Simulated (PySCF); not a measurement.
# C2H13B2NP2: results and run times by method

C2H13B2NP2 has 20 atoms, and is taken here as neutral and with spin multiplicity 1. An NMR calculation at the PBE0/IGLO-II level (258 basis functions) took 43 s in PySCF, on 1 thread of an Arm Neoverse V1. Every run below took under a minute.

Neighbour distances include: P–P 2.66 Å, B–P 1.95 to 1.98 Å, C–N 1.44 Å, B–N 1.49 Å. NMR calculations, computed with PySCF 2.14.0 (with in-house routines). Settings: density fitting. Hardware for each run: 1 thread of an Arm Neoverse V1.

| Method | Basis | Mean C shielding (ppm) | Mean H shielding (ppm) | HOMO–LUMO gap (eV) | Wall time | Notes |
| --- | --- | --- | --- | --- | --- | --- |
| BP86 | pcSseg-1 (198 functions) | 137.7 | 28.82 | 3.28 | 53 s | also field gradients and a triplet excitation |
| revPBE | pcSseg-1 (198 functions) | 139.0 | 28.90 | 3.22 | 47 s |  |
| PBE0 | pcSseg-1 (198 functions) | 143.9 | 28.94 | 5.35 | 36 s | also field gradients |
| PBE0 | IGLO-II (258 functions) | 146.1 | 29.14 | 5.37 | 43 s | continuum solvent, benzene; also field gradients |

No ratio to BP86/pcSseg-1 is drawn for PBE0/pcSseg-1 or PBE0/IGLO-II, since the runs differ in settings.

Each time is the wall time of a single run on a host shared with other jobs, which makes it rough. The results hold for the settings shown, and need not be converged.
